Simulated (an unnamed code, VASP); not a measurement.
How long does HSE06 take for Ga2SbP?

The system is a crystal of composition Ga2SbP. A run at the HSE06 level (4 atoms, 6×6×2 k mesh) needed 51 min in VASP, with 1 MPI rank on an Intel Xeon.

Cell: 4 atoms, space group P3m1, edges of 4.086, 4.086 and 6.757 Å, angles of 90°, 90° and 120°, 24.42 Å³ per atom. Single points with forces and stress, computed with VASP 6.6.1. Settings: no spin polarisation.

Method  Basis                      k mesh  Gap (eV)  Pressure (GPa)  Largest force (eV/Å)  Wall time  Hardware                      Notes
PBE     PAW (Ga_d, P, Sb), 500 eV  6×6×2   none      2.2             0.127                 28 s       1 MPI rank, AMD EPYC (Zen 5)  also fields on a grid
r²SCAN  PAW (Ga_d, P, Sb), 550 eV  4×4×4   none      0.4             0.064                 84 s       1 MPI rank, Intel Xeon
HSE06   PAW (Ga_d, P, Sb), 400 eV  6×6×2   none      −0.3            0.070                 51 min     1 MPI rank, Intel Xeon        also fields on a grid

No ratio to PBE is drawn for r²SCAN or HSE06, since the runs differ in hardware and settings. The times of r²SCAN and HSE06 include a first step with PBE, which took 21 s and 21 s.

Starting cell: 8 atoms, space group P3m1, edges of 4.138, 4.138 and 13.637 Å, angles of 90°, 90° and 120°, 25.28 Å³ per atom. Relaxation of cell and atoms, computed with the unnamed code. Further output: fields on a grid. Settings: plane waves to 500 eV with PAW; a 6×6×2 k mesh; no spin polarisation. r²SCAN result: relaxed volume 24.41 Å³/atom, no gap.

Each step of the HSE06 run was launched with:
    mpirun -np 1 vasp_std > vasp.out

Times are wall-clock times, each measured once on a host shared with other jobs, which makes it rough. The 6×6×2 mesh is coarse, and a denser one would cost more. Results belong to these settings; their convergence is not shown here.
